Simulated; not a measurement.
# The cost of calculations on CHAlNNa

CHAlNNa (SMILES [Na][Al]1[CH]=[N]1) has 5 atoms, and is taken here as neutral and with spin multiplicity 1. A run at the r²SCAN-D4/def2-SVP level (66 basis functions) needed 3.3 s, on 1 thread of an Intel Xeon at 2.5 GHz (Skylake/Cascade Lake). Every run below took under ten seconds.

Neighbour distances include: Na–Al 2.69 Å, Al–N 1.83 Å, Al–C 1.92 Å, C–N 1.32 Å. Single points, computed with an electronic-structure code. Hardware for each run: 1 thread of an Intel Xeon at 2.5 GHz (Skylake/Cascade Lake).
- r²SCAN-D4 (def2-SVP, 66 functions; no search from other starts): 3.3 s; energy −497.80131 hartree
- HF (STO-3G, 29 functions): 0.41 s; energy −490.44770 hartree

No cost ratio is given, since the runs differ in settings.

The r²SCAN-D4/def2-SVP run was launched with `dft run input.yaml --threads 1 --pin off --max-ram 2610MiB --events-out events.jsonl --progress --plain --runs-dir runs`.

Times are wall-clock times, each measured once on a shared host, where other jobs can slow it. The times of the program are those of a development build of December 2026. Unless noted, its times include a search for a lower state from other starts. The results hold for the settings shown, and need not be converged.
